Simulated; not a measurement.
# Timings for AlSnNH4: PBE0 and CCSD(T)

AlSnNH4 has 7 atoms, and is taken here as neutral and with spin multiplicity 1. A run at the CCSD(T)/def2-TZVP level (142 basis functions) finished in 70 s, on 1 thread of an Intel Xeon at 2.5 GHz (Skylake/Cascade Lake). Every run below took under five minutes.

Neighbour distances include: Al–Sn 2.99 Å, Sn–N 2.05 Å, Al–N 1.88 Å, Sn–H 1.97 Å. Single points, run with an electronic-structure code. Settings: core potential. Hardware for each run: 1 thread of an Intel Xeon at 2.5 GHz (Skylake/Cascade Lake).

| Method | Basis | Energy (hartree) | Correlation energy (hartree) | HOMO–LUMO gap (eV) | Dipole (D) | Wall time | Notes |
| --- | --- | --- | --- | --- | --- | --- | --- |
| PBE0 | def2-TZVPD (172 functions) | −513.76178 | – | 4.37 | 4.09 | 26 s | also forces |
| CCSD(T) | def2-TZVP (142 functions) | −512.74008 | −0.64895 | – | – | 70 s | 10 frozen orbitals |

No cost ratio is given, since the runs differ in settings. A busy host probably lengthened the run of PBE0/def2-TZVPD.

The CCSD(T)/def2-TZVP run was launched with `dft run input.yaml --threads 1 --pin off --max-ram 2610MiB --events-out events.jsonl --progress --plain --runs-dir runs`.

Each time is the wall time of a single run on a shared host, where other jobs can slow it. The program was a development build of December 2026, and later builds may differ in speed. Unless noted, its times include a search for a lower state from other starts. The results hold for the settings shown, and need not be converged.
